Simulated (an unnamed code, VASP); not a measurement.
# What PBE and HSE06 cost for GaC63H

The system is a supercell of composition GaC63H. A run at the HSE06 level (65 atoms, 1×1×1 k mesh) finished in 6.8 min in VASP, with 1 MPI rank on an AMD EPYC (Zen 5).

Cell: 65 atoms, edges of 7.108 Å, angles of 90°, 5.52 Å³ per atom. Single points with forces and populations, computed with the unnamed code. Settings: no spin polarisation. Each run used one NVIDIA H100 GPU and 2 threads of an AMD EPYC 7R13 (Zen 3).

| Method | Basis | k mesh | Gap (eV) | Largest force (eV/Å) | Notes |
| --- | --- | --- | --- | --- | --- |
| PBE | PAW, 420 eV | 1×1×1 shifted | 4.33 | 0.233 | symmetry off; also analysis of states |
| PBEsol | PAW, 420 eV | 2×2×2 shifted | 4.18 | 0.388 | also stress |
| r²SCAN | PAW, 500 eV | 1×1×1 shifted | 4.63 | 0.676 | symmetry off; also analysis of states |

No ratio to PBE is drawn for r²SCAN, since the runs differ in settings.

The cell is the same as above. Single points with forces, stress and fields on a grid, run with VASP 6.6.1. Settings: plane waves to 520 eV with PAW (C, Ga_d, H); a 1×1×1 k mesh; no spin polarisation. Hardware for each run: 1 MPI rank on an AMD EPYC (Zen 5).

| Method | Gap (eV) | Pressure (GPa) | Largest force (eV/Å) | Wall time | Notes |
| --- | --- | --- | --- | --- | --- |
| PBEsol | 3.24 | 20.0 | 0.770 | 90 s |  |
| HSE06 | 4.60 | 16.3 | 1.306 | 6.8 min | PRECFOCK = Fast |

With matching settings and hardware, HSE06 took about 4.5 times as long as PBEsol. The gap is 1.36 eV wider with HSE06 than with PBEsol. The forces show that the atoms are well away from equilibrium. The time of HSE06 includes a first step with PBE, which took 85 s.

Each step of the HSE06 run was launched with `mpirun -np 1 vasp_gam > vasp.out`.

Times are wall-clock times, each measured once on a host shared with other jobs, which makes it rough. Gaps lie between the cell's highest filled and lowest empty level on the k mesh. The 1×1×1 mesh is coarse, and a denser one would cost more. Results belong to these settings; their convergence is not shown here.
